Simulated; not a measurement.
# What PBE and HSE06 cost for W32HS63

The system is a supercell of composition W32HS63 with a charge of −1 per cell. A run at the HSE06 level (96 atoms, 1×1×1 shifted k mesh) finished in 26 s, on one NVIDIA H100 GPU and 4 threads of an AMD EPYC 7R13 (Zen 3), building on an earlier run. Every run below took under a minute.

Cell: 96 atoms, edges of 12.508, 12.508 and 12.165 Å, angles of 90°, 90° and 120°, 17.17 Å³ per atom. Single points with forces, computed with an electronic-structure code. Settings: no spin polarisation. Each one ran with one NVIDIA H100 GPU and 4 threads of an AMD EPYC 7R13 (Zen 3).
- PBE (plane waves to 420 eV with PAW (an earlier set); 2×2×2 shifted mesh; started from an earlier run; also populations and analysis of states): 13 s; gap 0.52 eV, largest force 0.073 eV/Å
- r²SCAN (plane waves to 500 eV with PAW (an earlier set); 1×1×1 shifted mesh): 3.4 s; gap 0.63 eV, largest force 0.297 eV/Å
- HSE06 (plane waves to 420 eV with PAW (an earlier set); 1×1×1 shifted mesh; started from an earlier run; also populations and analysis of states): 26 s; gap 1.03 eV, largest force 0.526 eV/Å

No ratio to PBE is drawn for r²SCAN or HSE06, since the runs differ in settings.

Times are wall-clock times, each measured once on a host shared with other jobs, which makes it rough. Other jobs may have used the GPU too. The times of the program are those of a development build of December 2026. Gaps lie between the cell's highest filled and lowest empty level on the k mesh. Results belong to these settings; their convergence is not shown here.
